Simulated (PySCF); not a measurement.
# C4H7BCl2N: results and run times by method

C4H7BCl2N (SMILES CC#CC[B-](N)(Cl)Cl) has 15 atoms, and is taken here with a charge of −1 and with spin multiplicity 1. A run at the B3LYP/def2-SVP level (155 basis functions) took 9.7 s in PySCF, on 1 thread of an Arm Neoverse V2. Every run below took under a minute.

Neighbour distances include: B–Cl 1.85 to 1.97 Å, C–C 1.20 to 1.45 Å, B–N 1.48 Å, B–C 1.64 Å. NMR calculation, run with PySCF 2.14.0 (with in-house routines). Settings: pcSseg-1 (185 functions); density fitting; continuum solvent, benzene. WP04 took 26 s on 1 thread of an Arm Neoverse V2. Result: mean C shielding 128.8 ppm, mean H shielding 30.78 ppm, HOMO–LUMO gap 7.05 eV.

The geometry is the same as above. Single point, run with PySCF 2.14.0 (with in-house routines). Settings: def2-SVP (155 functions); density fitting; continuum solvent, benzene. B3LYP took 9.7 s on 1 thread of an Arm Neoverse V2. Result: energy −1156.37768 hartree, HOMO–LUMO gap 7.09 eV.

Times are wall-clock times, each measured once on a shared host, where other jobs can slow it. The results hold for the settings shown, and need not be converged.
